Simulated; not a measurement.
Timings for C3F3: PBE, CCSD(T) and more

C3F3 has 6 atoms, and is taken here as neutral and with spin multiplicity 2. A run at the CCSD(T)/def2-SVP level (84 basis functions) finished in 4.5 s, on 8 threads of an Intel Xeon 6975P-C (Granite Rapids). Every run below took under ten seconds.

Neighbour distances: C–F 1.33 Å, C–C 1.21 to 1.47 Å. Single points, run with an electronic-structure code. Settings: def2-SVP (84 functions); unrestricted. Each one ran with 8 threads of an Intel Xeon 6975P-C (Granite Rapids).

Method   Energy (hartree)  Correlation energy (hartree)  Wall time  Notes
PBE      −412.91844        –                             0.52 s
SVWN5    −410.41369        –                             0.32 s
r²SCAN   −413.14615        –                             0.72 s
HF       −411.43519        –                             1.4 s
B3LYP    −413.32958        –                             0.56 s
PBE0-D4  −412.92150        –                             0.46 s
ωB97M-V  −413.22686        –                             1.4 s
B2PLYP   −412.99863        –                             0.66 s     6 frozen orbitals
MP2      −412.29336        −0.85817                      1.4 s      6 frozen orbitals
RPA@PBE  −412.68809        −1.32011                      0.92 s     6 frozen orbitals
CCSD(T)  −412.36017        −0.92498                      4.5 s      6 frozen orbitals

No ratio to PBE is drawn for the higher levels, because of different settings or searches for a lower state. ⟨S²⟩ of the unrestricted determinant reaches 1.19, against 0.75 for a pure spin state. MP2 gives 93 % of the correlation energy of CCSD(T).

The CCSD(T) run was launched with:
    dft run input.yaml --threads 8 --pin off --max-ram 17400MiB --events-out events.jsonl --progress --plain --runs-dir runs

Times are wall-clock times, each measured once on a host shared with other jobs, which makes it rough. The times of the program are those of a development build of December 2026. Unless noted, its times include a search for a lower state from other starts. Results belong to these settings; their convergence is not shown here.
